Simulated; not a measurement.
# The cost of calculations on C3H7Cl3OTi

C3H7Cl3OTi has 15 atoms, and is taken here with a charge of −1 and with spin multiplicity 2. A run at the PBE0-D4/def2-TZVPD level (400 basis functions) needed 19 s, on one NVIDIA H100 GPU and 2 threads of an AMD EPYC 7R13 (Zen 3).

Neighbour distances include: Ti–Cl 2.19 to 2.20 Å, Ti–O 1.73 Å, C–O 1.43 Å, C–C 1.52 Å. Single points, run with an electronic-structure code. Settings: unrestricted; no search from other starts.
- PBE-D4 (def2-TZVPD, 400 functions; started from an earlier run): 15 s on one NVIDIA H100 GPU and 2 threads of an AMD EPYC 7R13 (Zen 3); energy −2423.26592 hartree
- LC-ωPBE (def2-SVP, 176 functions; started from an earlier run): 27 s on 4 threads of an Arm Neoverse V1; energy −2422.79344 hartree
- LC-ωPBE (def2-TZVPD, 400 functions; started from an earlier run): 18 s on one NVIDIA H100 GPU and 2 threads of an AMD EPYC 7R13 (Zen 3); energy −2423.60587 hartree
- PBE0-D4 (def2-TZVPD, 400 functions): 19 s on one NVIDIA H100 GPU and 2 threads of an AMD EPYC 7R13 (Zen 3); energy −2423.41309 hartree

No ratio to PBE-D4/def2-TZVPD is drawn for LC-ωPBE/def2-SVP, LC-ωPBE/def2-TZVPD or PBE0-D4/def2-TZVPD, because of different hardware or settings or a start from an earlier run. The highest filled level lies above zero in at least one run, where the extra charge is then held only by the finite basis.

The PBE0-D4/def2-TZVPD run was launched with `dft run in.yaml --threads 2 --pin off --events-out ev --progress --plain --max-ram 32768MiB --backend cuda --devices 0, --max-vram 18GiB`.

Times are wall-clock times, each measured once on a shared host, where other jobs can slow it. Other jobs may have used the GPU too. The times of the program are those of a development build of December 2026. The results hold for the settings shown, and need not be converged.
